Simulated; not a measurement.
# What r²SCAN and CCSD(T) cost for C8H6N

C8H6N (SMILES C#Cc1ccc([CH2+])cn1) has 15 atoms, and is taken here with a charge of +1 and with spin multiplicity 1. A run at the CCSD(T)/def2-SVP level (156 basis functions) finished in 53 s, on 4 threads of an Arm Neoverse V1. Every run below took under a minute.

Neighbour distances: C–N 1.30 to 1.36 Å, C–C 1.22 to 1.45 Å, C–H 1.08 to 1.10 Å. Single points, run with an electronic-structure code. Hardware for each run: 4 threads of an Arm Neoverse V1.
- MP2 (def2-TZVPP, 363 functions; 9 frozen orbitals): 14 s; energy −362.05645 hartree, correlation energy −1.38832 hartree
- CCSD(T) (def2-SVP, 156 functions; 9 frozen orbitals): 53 s; energy −361.52134 hartree, correlation energy −1.25498 hartree

No ratio is drawn from the two times, since the runs differ in settings.

Another geometry was used too. Neighbour distances: C–N 1.28 to 1.33 Å, C–C 1.21 to 1.45 Å, C–H 1.05 to 1.08 Å. Single point, computed with an electronic-structure code. Settings: def2-SVP (156 functions); no search from other starts. r²SCAN-D4 took 2.5 s on 4 threads of an Arm Neoverse V1. Result: energy −362.34211 hartree.

The CCSD(T)/def2-SVP run was launched with `dft run input.yaml --threads 4 --pin off --max-ram 7830MiB --events-out events.jsonl --progress --plain --runs-dir runs`.

Each time is the wall time of a single run on a host shared with other jobs, which makes it rough. The program was a development build of December 2026, and later builds may differ in speed. Unless noted, its times include a search for a lower state from other starts. The results hold for the settings shown, and need not be converged.
